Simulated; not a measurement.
# How long does CCSD(T) take for CaI2?

CaI2 has 3 atoms, and is taken here as neutral and with spin multiplicity 5, which need not be its ground state. A run at the CCSD(T)/def2-TZVPP level (136 basis functions) needed 23 s, on 4 threads of an Arm Neoverse V2, building on an earlier run.

Neighbour distances: Ca–I 3.64 Å. Single points, run with an electronic-structure code. Settings: unrestricted; no search from other starts; core potential; started from an earlier run. Each run used 4 threads of an Arm Neoverse V2.

| Method | Basis | Energy (hartree) | Correlation energy (hartree) | Wall time | Notes |
| --- | --- | --- | --- | --- | --- |
| LDA | def2-TZVP (136 functions) | −1270.16499 | – | 14 s |  |
| PBE-D4 | def2-TZVP (136 functions) | −1272.61588 | – | 46 s |  |
| r²SCAN-D4 | def2-TZVP (136 functions) | −1273.05644 | – | 21 s |  |
| B3LYP-D4 | def2-TZVP (136 functions) | −1273.07871 | – | 76 s |  |
| CAM-B3LYP-D4 | def2-TZVP (136 functions) | −1272.90342 | – | 9.5 s |  |
| PBE0-D4 | def2-TZVP (136 functions) | −1272.71776 | – | 38 s |  |
| MP2 | def2-TZVP (136 functions) | −1271.14383 | −1.11737 | 2.7 s | 13 frozen orbitals |
| RPA@PBE | def2-TZVP (136 functions) | −1271.48334 | −1.50184 | 30 s | 13 frozen orbitals |
| CCSD(T) | def2-TZVPP (136 functions) | −1271.13709 | −1.11063 | 23 s | 13 frozen orbitals |

No ratio to PBE-D4/def2-TZVP is drawn for the higher levels, because of different settings or a start from an earlier run.

The CCSD(T)/def2-TZVPP run was launched with `dft run in.yaml --threads 4 --pin off --events-out ev --progress --plain --max-ram 3916MiB`.

Each time is the wall time of a single run on a shared host, where other jobs can slow it. The times of the program are those of a development build of December 2026. The results hold for the settings shown, and need not be converged.
